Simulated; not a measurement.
Mg5Se: results and run times by method

The system is a crystal of composition Mg5Se. A relaxation of cell and atoms at the r²SCAN level (6 atoms, 8×8×4 k mesh) finished in 2.9 min, on 2 threads of an AMD EPYC 7R43 (Zen 3).

Starting cell: 6 atoms, space group Cm, edges of 5.687, 5.687 and 7.921 Å, angles of 106.7°, 106.7° and 35.2°, 23.47 Å³ per atom. Relaxations of cell and atoms, run with an electronic-structure code. Settings: no spin polarisation.

Method  Basis        k mesh   Relaxed volume (Å³/atom)  Gap (eV)  Wall time  Hardware                                                Notes
PBE     PAW, 420 eV  12×12×6  23.42                     none      29 min     1 thread, Intel Xeon at 2.5 GHz (Skylake/Cascade Lake)  also fields on a grid
r²SCAN  PAW, 500 eV  8×8×4    23.07                     none      2.9 min    2 threads, AMD EPYC 7R43 (Zen 3)

No cost ratio is given, since the runs differ in hardware and settings.

The r²SCAN run was launched with:
    dft run input.yaml --threads 2 --pin off --max-ram 5632MiB --backend cpu --events-out ev --progress --plain --runs-dir out

Each time is the wall time of a single run on a host shared with other jobs, which makes it rough. The program was a development build of December 2026, and later builds may differ in speed. The results hold for the settings shown, and need not be converged.
